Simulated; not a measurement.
# CH4BBrFN: results and run times by method

CH4BBrFN has 9 atoms, and is taken here as neutral and with spin multiplicity 1. A run at the CCSD(T)/def2-TZVPP level (228 basis functions) took 47 s, on 8 threads of an Intel Xeon Platinum 8488C (Sapphire Rapids).

Neighbour distances include: B–F 1.27 Å, C–N 1.43 Å, B–N 1.28 Å, Br–H 1.69 Å. No bond of normal length joins CH3BFN and HBr, which come within 1.31 Å. The geometry comes from a search for a transition state. Single points, computed with an electronic-structure code. Each run used 8 threads of an Intel Xeon Platinum 8488C (Sapphire Rapids).

| Method | Basis | Energy (hartree) | Correlation energy (hartree) | HOMO–LUMO gap (eV) | Wall time | Notes |
| --- | --- | --- | --- | --- | --- | --- |
| BLYP-D4 | def2-TZVPP (228 functions) | −2794.22941 | – | – | 0.80 s |  |
| PBE-D4 | def2-TZVPP (228 functions) | −2793.60855 | – | – | 0.75 s |  |
| B97M-V | def2-TZVPP (228 functions) | −2793.74287 | – | – | 2.5 s |  |
| r²SCAN-D4 | def2-TZVPP (228 functions) | −2794.11688 | – | – | 1.3 s |  |
| HF | STO-3G (42 functions) | −2760.52905 | – | – | 0.10 s |  |
| B3LYP-D4 | def2-TZVPP (228 functions) | −2794.29032 | – | – | 1.1 s |  |
| PBE0-D4 | def2-TZVPP (228 functions) | −2793.70518 | – | 6.45 | 1.1 s |  |
| ωB97M-V | def2-TZVPP (228 functions) | −2794.01771 | – | – | 2.5 s |  |
| PBE-QIDH | def2-TZVPP (228 functions) | −2793.35900 | – | – | 2.1 s | 13 frozen orbitals |
| MP2 | def2-QZVPP (437 functions) | −2792.75115 | −1.38815 | – | 7.5 s | 13 frozen orbitals |
| RPA@PBE | def2-TZVPP (228 functions) | −2792.80846 | −1.56692 | – | 1.9 s | 13 frozen orbitals |
| CCSD(T) | def2-TZVPP (228 functions) | −2792.37539 | −1.07206 | – | 47 s | 13 frozen orbitals |

With matching settings and hardware, PBE-QIDH/def2-TZVPP took about 0.82 times as long as B97M-V/def2-TZVPP, RPA@PBE/def2-TZVPP about 0.75 times and CCSD(T)/def2-TZVPP about 18 times. A ratio under one can come from fewer iterations or a quieter host. No ratio to B97M-V/def2-TZVPP is drawn for MP2/def2-QZVPP, since the runs differ in settings.

The CCSD(T)/def2-TZVPP run was launched with `dft run in.yaml --threads 8 --pin off --events-out ev --progress --plain --max-ram 19148MiB`.

Times are wall-clock times, each measured once on a host shared with other jobs, which makes it rough. The program was a development build of December 2026, and later builds may differ in speed. Unless noted, its times include a search for a lower state from other starts. Results belong to these settings; their convergence is not shown here.
